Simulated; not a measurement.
# What r²SCAN and CCSD(T) cost for CH6BInSi

CH6BInSi has 10 atoms, and is taken here as neutral and with spin multiplicity 1. A run at the CCSD(T)/def2-SVP level (102 basis functions) needed 11 s, on 2 threads of an Intel Xeon Platinum 8259CL (Cascade Lake). Every run below took under a minute.

Neighbour distances include: In–C 2.41 Å, Si–C 1.86 Å, B–C 1.50 Å, Si–H 1.49 to 1.53 Å. Single points, run with an electronic-structure code. Settings: core potential. Hardware for each run: 2 threads of an Intel Xeon Platinum 8259CL (Cascade Lake).
- PBE0 (def2-TZVPD, 227 functions; also forces): 11 s; energy −546.00741 hartree, HOMO–LUMO gap 4.21 eV, dipole 3.03 D
- MP2 (def2-TZVPP, 238 functions; 11 frozen orbitals): 12 s; energy −544.90250 hartree, correlation energy −0.68220 hartree
- CCSD(T) (def2-SVP, 102 functions; 11 frozen orbitals): 11 s; energy −544.51652 hartree, correlation energy −0.47514 hartree

No ratio to PBE0/def2-TZVPD is drawn for MP2/def2-TZVPP or CCSD(T)/def2-SVP, since the runs differ in settings.

Another geometry was used too. Neighbour distances include: In–C 2.45 Å, Si–C 1.87 Å, B–C 1.49 Å, Si–H 1.47 to 1.52 Å. Single point, computed with an electronic-structure code. Settings: def2-SVP (102 functions); no search from other starts; core potential. r²SCAN-D4 took 2.2 s on 2 threads of an Intel Xeon Platinum 8259CL (Cascade Lake). Result: energy −546.03616 hartree, HOMO–LUMO gap 2.88 eV.

The CCSD(T)/def2-SVP run was launched with `dft run input.yaml --threads 2 --pin off --max-ram 4350MiB --events-out events.jsonl --progress --plain --runs-dir runs`.

Times are wall-clock times, each measured once on a host shared with other jobs, which makes it rough. The program was a development build of December 2026, and later builds may differ in speed. Unless noted, its times include a search for a lower state from other starts. Results belong to these settings; their convergence is not shown here.
